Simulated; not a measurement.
SrI2: results and run times by method

The system is a crystal of composition SrI2. A run at the G₀W₀@PBE level (3 atoms, 4×4×4 k mesh) finished in 11 min, on 2 threads of an Arm Neoverse V2.

Cell: 3 atoms, space group R-3m, edges of 7.458 Å, angles of 37.2°, 45.41 Å³ per atom. Single points, run with an electronic-structure code. Settings: no spin polarisation.

Method    Basis        k mesh  Gap (eV)  Pressure (GPa)  Largest force (eV/Å)  Wall time  Hardware                    Notes
PBE       PAW, 420 eV  6×6×6   3.64      0.9             0.005                 4.3 s      2 threads, Arm Neoverse V1  also forces, stress and bands on a path
r²SCAN    PAW, 500 eV  4×4×4   4.09      0.6             0.009                 5.5 s      4 threads, Arm Neoverse N1  also forces, stress and fields on a grid
HSE06     PAW, 420 eV  4×4×4   4.61      0.6             0.060                 62 s       4 threads, Arm Neoverse V2  also forces, stress, bands on a path and fields on a grid
G₀W₀@PBE  PAW, 420 eV  4×4×4   5.63      –               –                     11 min     2 threads, Arm Neoverse V2  512 empty bands; screening to 140 eV; contour deformation

No ratio to PBE is drawn for r²SCAN, HSE06 or G₀W₀@PBE, since the runs differ in hardware and settings. The 5.63 eV of G₀W₀@PBE is a quasiparticle gap; its starting point has 3.64 eV.

The G₀W₀@PBE run was launched with:
    dft run input.yaml --threads 2 --pin off --max-ram 3686MiB --backend cpu --events-out ev --progress --plain --runs-dir out

Each time is the wall time of a single run on a shared host, where other jobs can slow it. The times of the program are those of a development build of December 2026. Gaps are read on the k mesh, which can miss the band edges. The results hold for the settings shown, and need not be converged.
